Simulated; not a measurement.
# How long does HSE06 take for Be31AlS32?

The system is a supercell of composition Be31AlS32 with a charge of −1 per cell. A run at the HSE06 level (64 atoms, 1×1×1 shifted k mesh) took 8.8 s, on one NVIDIA GB200 GPU and 8 threads of an Arm Neoverse V2. Every run below took under ten seconds.

Cell: 64 atoms, edges of 9.676 Å, angles of 90°, 14.15 Å³ per atom. Single point with forces, populations and analysis of states, computed with an electronic-structure code. Settings: plane waves to 420 eV with PAW; a 1×1×1 shifted k mesh; no spin polarisation; symmetry off. HSE06 took 8.8 s on one NVIDIA GB200 GPU and 8 threads of an Arm Neoverse V2. Result: largest force 0.229 eV/Å.

At one k point in this cell, the results of HSE06 may be off.

Starting cell: 64 atoms, edges of 9.676 Å, angles of 90°, 14.15 Å³ per atom. Its atoms' positions may differ from those above. Relaxation of the atoms, run with an electronic-structure code. Further output: populations. Settings: plane waves to 420 eV with PAW; a 1×1×1 shifted k mesh; no spin polarisation; symmetry off. PBEsol took 7.3 s on one NVIDIA GB200 GPU and 8 threads of an Arm Neoverse V2. Result: gap 0.87 eV.

The HSE06 run was launched with `dft run in.yaml --threads 8 --pin off --max-ram 118750MiB --runs-dir r --events-out ev --progress --plain --backend cuda --devices 0, --max-vram 170GiB`.

Each time is the wall time of a single run on a shared host, where other jobs can slow it. Other jobs may have used the GPU too. The program was a development build of December 2026, and later builds may differ in speed. Gaps lie between the cell's highest filled and lowest empty level on the k mesh. Results belong to these settings; their convergence is not shown here.
